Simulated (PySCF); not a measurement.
# C6H8BF2N at 2 levels of theory: results, times and hardware

C6H8BF2N (SMILES FC(F)[BH2-][n+]1ccccc1) has 18 atoms, and is taken here as neutral and with spin multiplicity 1. An NMR calculation at the PBE0/pcSseg-1 level (210 basis functions) needed 69 s in PySCF, on 1 thread of an Arm Neoverse N1. Every run below took under five minutes.

Neighbour distances include: C–F 1.38 Å, C–N 1.34 Å, B–N 1.59 Å, C–C 1.39 Å. NMR calculations, computed with PySCF 2.14.0 (with in-house routines). Settings: pcSseg-1 (210 functions); density fitting. Each run used 1 thread of an Arm Neoverse N1.

| Method | Mean C shielding (ppm) | Mean H shielding (ppm) | HOMO–LUMO gap (eV) | Wall time | Notes |
| --- | --- | --- | --- | --- | --- |
| KT2 | 52.6 | 24.82 | 3.16 | 86 s |  |
| PBE0 | 42.5 | 24.58 | 5.99 | 69 s | continuum solvent, methanol |

No cost ratio is given, since the runs differ in settings.

Times are wall-clock times, each measured once on a host shared with other jobs, which makes it rough. The results hold for the settings shown, and need not be converged.
